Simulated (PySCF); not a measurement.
# Timings for C4H10AlBF2O: WP04 and PBE0

C4H10AlBF2O has 19 atoms, and is taken here as neutral and with spin multiplicity 1. An NMR calculation at the PBE0/pcSseg-1 level (210 basis functions) finished in 29 s in PySCF, on 1 thread of an Arm Neoverse V2. Every run below took under a minute.

Neighbour distances include: Al–F 1.80 Å, Al–O 1.89 Å, B–F 1.37 to 1.62 Å, C–O 1.44 to 1.49 Å. NMR calculations, computed with PySCF 2.14.0 (with in-house routines). Settings: pcSseg-1 (210 functions); density fitting. Each run used 1 thread of an Arm Neoverse V2.
- PBE0 (continuum solvent, water): 29 s; mean C shielding 130.4 ppm, mean H shielding 28.04 ppm, HOMO–LUMO gap 8.22 eV
- WP04: 29 s; mean C shielding 115.5 ppm, mean H shielding 28.64 ppm, HOMO–LUMO gap 7.87 eV

No cost ratio is given, since the runs differ in settings.

Times are wall-clock times, each measured once on a shared host, where other jobs can slow it. Results belong to these settings; their convergence is not shown here.
